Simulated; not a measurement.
# What r²SCAN and CCSD(T) cost for GeSi3H

GeSi3H (SMILES [Si]1=[Si]2[SiH][Ge]=12) has 5 atoms, and is taken here as neutral and with spin multiplicity 2. A run at the CCSD(T)/def2-SVP level (91 basis functions) needed 16 s, on 2 threads of an AMD EPYC 7R43 (Zen 3). Every run below took under a minute.

Neighbour distances: Ge–Si 2.37 to 2.56 Å, Si–Si 2.27 to 2.28 Å, Si–H 1.51 Å. Single points, run with an electronic-structure code. Settings: unrestricted. Each run used 2 threads of an AMD EPYC 7R43 (Zen 3).
- PBE0 (def2-TZVPD, 192 functions; also forces): 16 s; energy −2945.42301 hartree, dipole 0.91 D
- MP2 (def2-TZVPP, 188 functions; 24 frozen orbitals): 24 s; energy −2943.23933 hartree, correlation energy −0.56261 hartree
- CCSD(T) (def2-SVP, 91 functions; 24 frozen orbitals): 16 s; energy −2942.64339 hartree, correlation energy −0.53227 hartree

No ratio to PBE0/def2-TZVPD is drawn for MP2/def2-TZVPP or CCSD(T)/def2-SVP, since the runs differ in settings.

Another geometry was used too. Neighbour distances: Ge–Si 2.49 to 2.61 Å, Si–Si 2.24 to 2.28 Å, Si–H 1.53 Å. Single point, computed with an electronic-structure code. Settings: def2-SVP (91 functions); unrestricted; no search from other starts. r²SCAN-D4 took 6.0 s on 2 threads of an AMD EPYC 7R43 (Zen 3). Result: energy −2945.40189 hartree.

The CCSD(T)/def2-SVP run was launched with `dft run input.yaml --threads 2 --pin off --max-ram 4350MiB --events-out events.jsonl --progress --plain --runs-dir runs`.

Times are wall-clock times, each measured once on a host shared with other jobs, which makes it rough. The times of the program are those of a development build of December 2026. Unless noted, its times include a search for a lower state from other starts. The results hold for the settings shown, and need not be converged.
